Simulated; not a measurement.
Timings for YH: PBE, full CI and more

YH has 2 atoms, and is taken here as neutral and with spin multiplicity 1. A run at the full CI/def2-TZVPP level (70 basis functions) needed 31 s, on 1 thread of an AMD EPYC. Every run below took under five minutes.

Neighbour distances: Y–H 1.91 Å. Single points, run with an electronic-structure code. Settings: core potential.

Method          Basis                      Energy (hartree)  Correlation energy (hartree)  Wall time  Hardware                                            Notes
PBE             def2-TZVPP (70 functions)  −38.82489         –                             44 s       1 thread, AMD EPYC                                  unrestricted
r²SCAN          def2-TZVPP (70 functions)  −38.83623         –                             89 s       1 thread, AMD EPYC                                  unrestricted
HF              def2-TZVPP (70 functions)  −38.40072         –                             6.5 s      1 thread, AMD EPYC                                  unrestricted
B3LYP           def2-TZVPP (70 functions)  −38.84821         –                             18 s       1 thread, AMD EPYC                                  unrestricted
PBE0            def2-TZVPP (70 functions)  −38.81153         –                             18 s       1 thread, AMD EPYC                                  unrestricted
ωB97M-V         def2-TZVPP (70 functions)  −38.74942         –                             44 s       1 thread, AMD EPYC                                  unrestricted
B2PLYP          def2-TZVPP (70 functions)  −38.68622         –                             29 s       1 thread, AMD EPYC                                  4 frozen orbitals; unrestricted
MP2             def2-mTZVP (36 functions)  −38.57992         −0.18518                      8.5 s      1 thread, AMD EPYC                                  no frozen orbitals; unrestricted; also forces
RPA@PBE         def2-TZVPP (70 functions)  −38.52954         −0.14232                      60 s       1 thread, AMD EPYC                                  4 frozen orbitals; unrestricted
SC-NEVPT2(4,5)  def2-SVP (36 functions)    −38.43487         –                             3.2 s      1 thread, AMD EPYC                                  frozen core
CCSD(T)         def2-TZVPP (70 functions)  −38.47174         −0.07438                      3.7 s      1 thread, AMD EPYC                                  4 frozen orbitals
CCSD(T)         def2-TZVPP (70 functions)  −38.47174         −0.07438                      2.0 s      1 × NVIDIA H100 + 2 threads, AMD EPYC 7R13 (Zen 3)  4 frozen orbitals
CCSDT(Q)        def2-TZVPP (70 functions)  −38.47216         −0.07481                      21 s       1 thread, AMD EPYC                                  4 frozen orbitals
full CI         def2-TZVPP (70 functions)  −38.47217         –                             31 s       1 thread, AMD EPYC                                  4 frozen orbitals

With matching settings and hardware, full CI/def2-TZVPP took about 1.5 times as long as CCSDT(Q)/def2-TZVPP. ⟨S²⟩ of the unrestricted determinant reaches 0.63, against 0.00 for a pure spin state. CCSDT(Q)/def2-TZVPP lies 0.42 millihartree below CCSD(T)/def2-TZVPP (CPU). A busy host probably lengthened the runs of HF/def2-TZVPP and MP2/def2-mTZVP.

The full CI/def2-TZVPP run was launched with:
    dft run in.yaml --threads 1 --pin off --events-out ev --progress --plain --max-ram 2393MiB

Each time is the wall time of a single run on a shared host, where other jobs can slow it. Other jobs may have used the GPU too. The times of the program are those of a development build of December 2026. Unless noted, its times include a search for a lower state from other starts. Results belong to these settings; their convergence is not shown here.
